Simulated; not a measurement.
The cost of calculations on SnH2Cl3F

SnH2Cl3F has 7 atoms, and is taken here as neutral and with spin multiplicity 1. A geometry optimisation at the PBE0-D4/def2-SVP level (104 basis functions) finished in 61 s, on 2 threads of an Arm Neoverse V1.

Neighbour distances at the start: Sn–Cl 2.31 Å, Sn–F 1.89 Å, H–H 0.72 Å. No bond of normal length joins SnCl3F and H2, which come within 2.13 Å. Geometry optimisation, computed with an electronic-structure code. Settings: def2-SVP (104 functions); core potential. PBE0-D4 took 61 s on 2 threads of an Arm Neoverse V1. Result: energy −1695.00997 hartree, dipole 1.26 D.

Neighbour distances at the start: Sn–Cl 2.33 Å, Sn–F 1.90 Å, H–H 0.72 Å. No bond of normal length joins SnCl3F and H2, which come within 2.13 Å. Geometry optimisation, computed with an electronic-structure code. Settings: def2-SVP (104 functions); core potential. B3LYP-D4 took 53 s on 2 threads of an Intel Xeon Platinum 8375C (Ice Lake). Result: energy −1695.67338 hartree, dipole 1.31 D.

The PBE0-D4 run was launched with:
    dft run input.yaml --threads 2 --pin off --max-ram 3072MiB --backend cpu --events-out ev --progress --plain --runs-dir out

Each time is the wall time of a single run on a shared host, where other jobs can slow it. The program was a development build of December 2026, and later builds may differ in speed. Unless noted, its times include a search for a lower state from other starts. The results hold for the settings shown, and need not be converged.
